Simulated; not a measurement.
How long does CCSD(T) take for CHClGeNO?

CHClGeNO has 6 atoms, and is taken here with a charge of −1 and with spin multiplicity 1. A run at the CCSD(T)/def2-SVP level (97 basis functions) took 15 s, on 1 thread of an Arm Neoverse V2. Every run below took under a minute.

Neighbour distances include: Ge–Cl 2.31 Å, Ge–N 1.96 Å, C–O 1.19 Å, C–N 1.19 Å. Single points, run with an electronic-structure code. Settings: def2-SVP (97 functions). Each one ran with 1 thread of an Arm Neoverse V2.

Method   Energy (hartree)  Correlation energy (hartree)  Wall time  Notes
PBE      −2704.80158       –                             2.1 s
SVWN5    −2699.54690       –                             1.3 s
r²SCAN   −2705.36606       –                             5.7 s
HF       −2702.20303       –                             1.2 s
B3LYP    −2705.54295       –                             3.3 s
PBE0-D4  −2704.89133       –                             3.6 s
ωB97M-V  −2705.30179       –                             14 s
MP2      −2703.01451       −0.81148                      1.9 s      17 frozen orbitals
CCSD(T)  −2703.05663       −0.85360                      15 s       17 frozen orbitals

On like hardware and at like settings, r²SCAN took about 2.7 times as long as PBE, ωB97M-V about 6.8 times and MP2 about 0.88 times. A ratio under one can come from fewer iterations or a quieter host. No ratio to PBE is drawn for CCSD(T), since the runs differ in settings. MP2 gives 95 % of the correlation energy of CCSD(T).

The CCSD(T) run was launched with:
    dft run job.yaml --threads 1 --pin off --max-ram 3480MiB --events-out events.jsonl --progress --plain --runs-dir runs

Times are wall-clock times, each measured once on a shared host, where other jobs can slow it. The program was a development build of December 2026, and later builds may differ in speed. Unless noted, its times include a search for a lower state from other starts. The results hold for the settings shown, and need not be converged.
